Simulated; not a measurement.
# GaH2SO2F at 2 levels of theory: results, times and hardware

GaH2SO2F has 7 atoms, and is taken here as neutral and with spin multiplicity 1. A run at the r²SCAN-D4/def2-SVP level (102 basis functions) needed 6.0 s, on 1 thread of an Intel Xeon at 2.5 GHz (Skylake/Cascade Lake). Every run below took under ten seconds.

Neighbour distances include: Ga–O 2.09 to 2.10 Å, S–F 1.72 Å, S–O 1.49 to 1.98 Å, S–H 1.42 Å. Single points, computed with an electronic-structure code. Each run used 1 thread of an Intel Xeon at 2.5 GHz (Skylake/Cascade Lake).

| Method | Basis | Energy (hartree) | Wall time | Notes |
| --- | --- | --- | --- | --- |
| r²SCAN-D4 | def2-SVP (102 functions) | −2573.78774 | 6.0 s | no search from other starts |
| HF | STO-3G (44 functions) | −2540.65612 | 8.1 s |  |

No ratio is drawn from the two times, since the runs differ in settings.

The r²SCAN-D4/def2-SVP run was launched with `dft run input.yaml --threads 1 --pin off --max-ram 2610MiB --events-out events.jsonl --progress --plain --runs-dir runs`.

Each time is the wall time of a single run on a shared host, where other jobs can slow it. The program was a development build of December 2026, and later builds may differ in speed. Unless noted, its times include a search for a lower state from other starts. The results hold for the settings shown, and need not be converged.
